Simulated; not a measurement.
# The cost of calculations on C2H2BBe

C2H2BBe has 6 atoms, and is taken here with a charge of +1 and with spin multiplicity 1. A run at the r²SCAN-D4/def2-SVP level (61 basis functions) took 2.8 s, on 1 thread of an Intel Xeon at 2.5 GHz (Skylake/Cascade Lake). Every run below took under ten seconds.

Neighbour distances: B–C 1.39 to 1.45 Å, Be–C 1.58 Å, C–H 1.08 Å. Single points, run with an electronic-structure code. Hardware for each run: 1 thread of an Intel Xeon at 2.5 GHz (Skylake/Cascade Lake).
- r²SCAN-D4 (def2-SVP, 61 functions; no search from other starts): 2.8 s; energy −116.37023 hartree
- HF (STO-3G, 22 functions): 1.2 s; energy −114.33278 hartree

No ratio is drawn from the two times, since the runs differ in settings.

The r²SCAN-D4/def2-SVP run was launched with `dft run input.yaml --threads 1 --pin off --max-ram 2610MiB --events-out events.jsonl --progress --plain --runs-dir runs`.

Times are wall-clock times, each measured once on a host shared with other jobs, which makes it rough. The program was a development build of December 2026, and later builds may differ in speed. Unless noted, its times include a search for a lower state from other starts. The results hold for the settings shown, and need not be converged.
